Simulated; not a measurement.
# What PBE and r²SCAN cost for HfH2I2

The system is a crystal of composition HfH2I2. A run at the r²SCAN level (10 atoms, 6×6×6 k mesh) took 1.8 min, on 1 thread of an Intel Xeon Platinum 8488C (Sapphire Rapids). Every run below took under five minutes.

Cell: 10 atoms, space group Ibam, edges of 8.684 Å, angles of 130.2°, 66.1° and 139.4°, 32.04 Å³ per atom. Single points, run with an electronic-structure code. Settings: a 6×6×6 k mesh; no spin polarisation. Hardware for each run: 1 thread of an Intel Xeon Platinum 8488C (Sapphire Rapids).

| Method | Basis | Gap (eV) | Pressure (GPa) | Largest force (eV/Å) | Wall time | Notes |
| --- | --- | --- | --- | --- | --- | --- |
| PBE | PAW, 420 eV | 1.94 | – | – | 92 s | started from an earlier run; also analysis of states |
| r²SCAN | PAW, 500 eV | 2.28 | −0.7 | 0.137 | 1.8 min | also forces and stress |

No ratio is drawn from the two times, since the runs differ in settings.

The r²SCAN run was launched with `dft run input.yaml --threads 1 --pin off --max-ram 2560MiB --backend cpu --events-out ev --progress --plain --runs-dir out`.

Each time is the wall time of a single run on a shared host, where other jobs can slow it. The times of the program are those of a development build of December 2026. Gaps are read on the k mesh, which can miss the band edges. The results hold for the settings shown, and need not be converged.
